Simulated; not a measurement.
# Timings for BSiH5O: r²SCAN, CCSD(T) and more

BSiH5O (SMILES [BH3-][SiH+]O) has 8 atoms, and is taken here as neutral and with spin multiplicity 1. A run at the CCSD(T)/def2-TZVP level (129 basis functions) needed 7.8 s, on 2 threads of an Arm Neoverse V2. Every run below took under ten seconds.

Neighbour distances include: Si–O 1.63 Å, B–Si 1.94 Å, Si–H 1.47 Å, O–H 0.95 Å. Single points, run with an electronic-structure code. Each run used 2 threads of an Arm Neoverse V2.
- r²SCAN-D4 (def2-SVP, 71 functions; no search from other starts): 0.91 s; energy −392.29600 hartree
- HF (STO-3G, 24 functions): 0.08 s; energy −386.67992 hartree

No ratio is drawn from the two times, since the runs differ in settings.

Another geometry was used too. Neighbour distances include: Si–O 1.64 Å, B–Si 1.89 Å, Si–H 1.48 Å, O–H 0.96 Å. Single point, computed with an electronic-structure code. Settings: def2-TZVP (129 functions). CCSD(T) (7 frozen orbitals) took 7.8 s on 2 threads of an Arm Neoverse V2. Result: energy −391.95999 hartree, correlation energy −0.52922 hartree.

The CCSD(T)/def2-TZVP run was launched with `dft run input.yaml --threads 2 --pin off --max-ram 4350MiB --events-out events.jsonl --progress --plain --runs-dir runs`.

Each time is the wall time of a single run on a shared host, where other jobs can slow it. The program was a development build of December 2026, and later builds may differ in speed. Unless noted, its times include a search for a lower state from other starts. The results hold for the settings shown, and need not be converged.
